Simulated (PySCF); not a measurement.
# Timings for H3F5: CAM-B3LYP and PBE0

H3F5 (SMILES F.F.F.FF) has 8 atoms, and is taken here as neutral and with spin multiplicity 1. An NMR calculation at the PBE0/pcSseg-2 level (222 basis functions) took 15 s in PySCF, on 1 thread of an Arm Neoverse V2.

Neighbour distances: F–F 1.38 Å, F–H 0.94 Å. No bond of normal length joins F2, HF, HF and HF, which come within 1.70 Å. TDDFT calculation with polarisability, run with PySCF 2.14.0 (with in-house routines). Settings: def2-SVPD (139 functions); density fitting. CAM-B3LYP (6 singlets and 2 triplets) took 9.4 s on 1 thread of an Arm Neoverse V2. Result: lowest singlet excitation 4.85 eV, HOMO–LUMO gap 11.10 eV.

The geometry is the same as above. NMR calculation with field gradients, run with PySCF 2.14.0 (with in-house routines). Settings: pcSseg-2 (222 functions); density fitting. PBE0 took 15 s on 1 thread of an Arm Neoverse V2. Result: mean H shielding 24.35 ppm, HOMO–LUMO gap 8.32 eV.

Each time is the wall time of a single run on a shared host, where other jobs can slow it. Results belong to these settings; their convergence is not shown here.
